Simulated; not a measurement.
# Bi2Te3: results and run times by method

Bi2Te3 has 5 atoms, and is taken here with a charge of −1 and with spin multiplicity 2. A run at the RPA@PBE/def2-TZVPD level (289 basis functions) finished in 43 s, on 4 threads of an Arm Neoverse V2, building on an earlier run.

Neighbour distances: Bi–Bi 3.10 Å, Bi–Te 2.82 to 2.92 Å, Te–Te 3.21 Å. Single points, computed with an electronic-structure code. Settings: def2-TZVPD (289 functions); unrestricted; no search from other starts; core potential; started from an earlier run. Each run used 4 threads of an Arm Neoverse V2.

| Method | Energy (hartree) | Correlation energy (hartree) | Wall time | Notes |
| --- | --- | --- | --- | --- |
| BLYP-D4 | −1233.44809 | – | 14 s |  |
| PBE-D4 | −1233.69411 | – | 12 s | also forces |
| r²SCAN-D4 | −1234.14974 | – | 25 s |  |
| PBE0-D4 | −1233.67925 | – | 26 s |  |
| MP2 | −1230.62610 | −2.27749 | 52 s | 20 frozen orbitals |
| RPA@PBE | −1231.07804 | −2.80880 | 43 s | 20 frozen orbitals |

No ratio to PBE-D4 is drawn for the higher levels, since the runs differ in settings.

The RPA@PBE run was launched with `dft run in.yaml --threads 4 --pin off --events-out ev --progress --plain --max-ram 4787MiB`.

Times are wall-clock times, each measured once on a shared host, where other jobs can slow it. The program was a development build of December 2026, and later builds may differ in speed. Results belong to these settings; their convergence is not shown here.
